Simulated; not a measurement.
CH6ClInSn at 2 levels of theory: results, times and hardware

CH6ClInSn has 10 atoms, and is taken here as neutral and with spin multiplicity 1. A run at the r²SCAN-D4/def2-SVP level (114 basis functions) needed 3.0 s, on 2 threads of an Intel Xeon Platinum 8488C (Sapphire Rapids). Every run below took under ten seconds.

Neighbour distances include: Sn–Cl 2.58 Å, In–Cl 2.56 Å, Sn–C 2.12 Å, Sn–H 1.87 to 1.94 Å. No bond of normal length joins CH4ClInSn, H and H, which come within 0.86 Å. Single points, computed with an electronic-structure code. Hardware for each run: 2 threads of an Intel Xeon Platinum 8488C (Sapphire Rapids).

Method     Basis                     Energy (hartree)  HOMO–LUMO gap (eV)  Wall time  Notes
r²SCAN-D4  def2-SVP (114 functions)  −906.18822        2.01                3.0 s      no search from other starts; core potential
HF         STO-3G (74 functions)     −12141.46346      –                   2.1 s

No ratio is drawn from the two times, since the runs differ in settings.

The r²SCAN-D4/def2-SVP run was launched with:
    dft run input.yaml --threads 2 --pin off --max-ram 4350MiB --events-out events.jsonl --progress --plain --runs-dir runs

Each time is the wall time of a single run on a shared host, where other jobs can slow it. The times of the program are those of a development build of December 2026. Unless noted, its times include a search for a lower state from other starts. The results hold for the settings shown, and need not be converged.
